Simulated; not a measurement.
# Timings for Na8F8: PBE and PBE0

Na8F8 has 16 atoms, and is taken here with a charge of −1 and with spin multiplicity 2. A run at the PBE0-D4/def2-SVP level (232 basis functions) finished in 36 s, on 4 threads of an Arm Neoverse V2. Every run below took under a minute.

Neighbour distances: Na–Na 2.96 to 3.16 Å, Na–F 2.12 to 2.27 Å. Single points, run with an electronic-structure code. Settings: def2-SVP (232 functions); unrestricted; no search from other starts. Each run used 4 threads of an Arm Neoverse V2.
- PBE-D4 (started from an earlier run): 20 s; energy −2095.26830 hartree
- PBE0-D4: 36 s; energy −2095.38029 hartree

No cost ratio is given, since the runs differ in settings. The highest filled level lies above zero in at least one run, where the extra charge is then held only by the finite basis.

The PBE0-D4 run was launched with `dft run in.yaml --threads 4 --pin off --events-out ev --progress --plain --max-ram 6963MiB`.

Times are wall-clock times, each measured once on a shared host, where other jobs can slow it. The times of the program are those of a development build of December 2026. Results belong to these settings; their convergence is not shown here.
